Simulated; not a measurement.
# The cost of calculations on MgZnSiO

MgZnSiO (SMILES O=[Si]1[Mg][Zn]1) has 4 atoms, and is taken here as neutral and with spin multiplicity 1. A run at the r²SCAN-D4/def2-SVP level (81 basis functions) needed 2.7 s, on 1 thread of an Arm Neoverse V1. Every run below took under ten seconds.

Neighbour distances: Zn–Si 2.66 Å, Mg–Zn 2.86 Å, Mg–Si 2.49 Å, Si–O 1.54 Å. Single points, computed with an electronic-structure code. Each one ran with 1 thread of an Arm Neoverse V1.

| Method | Basis | Energy (hartree) | Wall time | Notes |
| --- | --- | --- | --- | --- |
| r²SCAN-D4 | def2-SVP (81 functions) | −2343.58270 | 2.7 s | no search from other starts |
| HF | STO-3G (41 functions) | −2313.65364 | 2.6 s |  |

No cost ratio is given, since the runs differ in settings.

The r²SCAN-D4/def2-SVP run was launched with `dft run input.yaml --threads 1 --pin off --max-ram 2610MiB --events-out events.jsonl --progress --plain --runs-dir runs`.

Each time is the wall time of a single run on a shared host, where other jobs can slow it. The times of the program are those of a development build of December 2026. Unless noted, its times include a search for a lower state from other starts. Results belong to these settings; their convergence is not shown here.
